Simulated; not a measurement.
# C3H6OS2Si: results and run times by method

C3H6OS2Si (SMILES CC(=S)C(=S)O[SiH3]) has 13 atoms, and is taken here as neutral and with spin multiplicity 1. A run at the CCSD(T)/def2-SVP level (140 basis functions) took 37 s, on 2 threads of an Intel Xeon at 2.7 GHz. Every run below took under a minute.

Neighbour distances include: C–S 1.64 to 1.66 Å, Si–O 1.73 Å, C–O 1.32 Å, C–C 1.50 Å. Single points, computed with an electronic-structure code. Each one ran with 2 threads of an Intel Xeon at 2.7 GHz.

| Method | Basis | Energy (hartree) | Correlation energy (hartree) | Wall time | Notes |
| --- | --- | --- | --- | --- | --- |
| MP2 | def2-TZVPP (334 functions) | −1277.24969 | −1.19126 | 31 s | 19 frozen orbitals |
| CCSD(T) | def2-SVP (140 functions) | −1276.50389 | −1.04679 | 37 s | 19 frozen orbitals |

No cost ratio is given, since the runs differ in settings.

Another geometry was used too. Neighbour distances include: C–S 1.64 to 1.65 Å, Si–O 1.65 Å, C–O 1.30 Å, C–C 1.46 to 1.49 Å. Single point, run with an electronic-structure code. Settings: def2-SVP (140 functions); no search from other starts. r²SCAN-D4 took 3.6 s on 2 threads of an Intel Xeon at 2.7 GHz. Result: energy −1278.35584 hartree.

The CCSD(T)/def2-SVP run was launched with `dft run input.yaml --threads 2 --pin off --max-ram 5220MiB --events-out events.jsonl --progress --plain --runs-dir runs`.

Each time is the wall time of a single run on a shared host, where other jobs can slow it. The program was a development build of December 2026, and later builds may differ in speed. Unless noted, its times include a search for a lower state from other starts. The results hold for the settings shown, and need not be converged.
